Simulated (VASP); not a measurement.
# The cost of calculations on VGaBr

The system is a crystal of composition VGaBr. A run at the HSE06 level (6 atoms, 3×4×1 k mesh) needed 11 min in VASP, with 1 MPI rank on an Intel Xeon 6975P-C (Granite Rapids).

Cell: 6 atoms, space group Pmmn, edges of 4.075, 3.648 and 9.094 Å, angles of 90°, 22.53 Å³ per atom. Single points with forces and stress, computed with VASP 6.6.1. Settings: no spin polarisation.

| Method | Basis | k mesh | Gap (eV) | Pressure (GPa) | Largest force (eV/Å) | Wall time | Hardware | Notes |
| --- | --- | --- | --- | --- | --- | --- | --- | --- |
| PBE | PAW (Br, Ga_d, V_sv), 520 eV | 8×9×4 | none | 21.2 | 5.933 | 8.0 min | 1 MPI rank, Intel Xeon Platinum 8259CL (Cascade Lake) | also fields on a grid |
| HSE06 | PAW (Br, Ga_d, V_sv), 400 eV | 3×4×1 | none | 19.4 | 6.032 | 11 min | 1 MPI rank, Intel Xeon 6975P-C (Granite Rapids) |  |

No ratio is drawn from the two times, since the runs differ in hardware and settings. The forces show that the atoms are well away from equilibrium. The time of HSE06 includes a first step with PBE, which took 26 s.

Each step of the HSE06 run was launched with `mpirun -np 1 vasp_std > vasp.out`.

Times are wall-clock times, each measured once on a host shared with other jobs, which makes it rough. The 3×4×1 mesh is coarse, and a denser one would cost more. Results belong to these settings; their convergence is not shown here.
